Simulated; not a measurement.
The cost of calculations on BSn23O48

The system is a supercell of composition BSn23O48 with a charge of +1 per cell. A run at the HSE06 level (72 atoms, 1×1×1 shifted k mesh) took 54 s, on one NVIDIA GB200 GPU and 8 threads of an Arm Neoverse V2.

Cell: 72 atoms, edges of 9.538, 9.538 and 9.636 Å, angles of 90°, 12.18 Å³ per atom. Single point with forces, populations and analysis of states, run with an electronic-structure code. Settings: plane waves to 420 eV with PAW; a 1×1×1 shifted k mesh; spin-polarised; symmetry off. HSE06 took 54 s on one NVIDIA GB200 GPU and 8 threads of an Arm Neoverse V2. Result: gap 0.79 eV, largest force 2.242 eV/Å, net moment 2.00 μB.

The forces show that the atoms are well away from equilibrium.

Starting cell: 72 atoms, edges of 9.538, 9.538 and 9.636 Å, angles of 90°, 12.18 Å³ per atom. Its atoms' positions may differ from those above. Relaxation of the atoms, computed with an electronic-structure code. Further output: populations. Settings: plane waves to 420 eV with PAW; a 1×1×1 shifted k mesh; spin-polarised; symmetry off. PBEsol took 23 s on one NVIDIA GB200 GPU and 8 threads of an Arm Neoverse V2. Result: gap 0.10 eV, net moment 0.01 μB.

The HSE06 run was launched with:
    dft run in.yaml --threads 8 --pin off --max-ram 118750MiB --runs-dir r --events-out ev --progress --plain --backend cuda --devices 0, --max-vram 170GiB

Each time is the wall time of a single run on a host shared with other jobs, which makes it rough. Other jobs may have used the GPU too. The program was a development build of December 2026, and later builds may differ in speed. With spin, its times can include a search for a lower state. Gaps lie between the cell's highest filled and lowest empty level on the k mesh. Some runs may not have reached the lowest state. The results hold for the settings shown, and need not be converged.
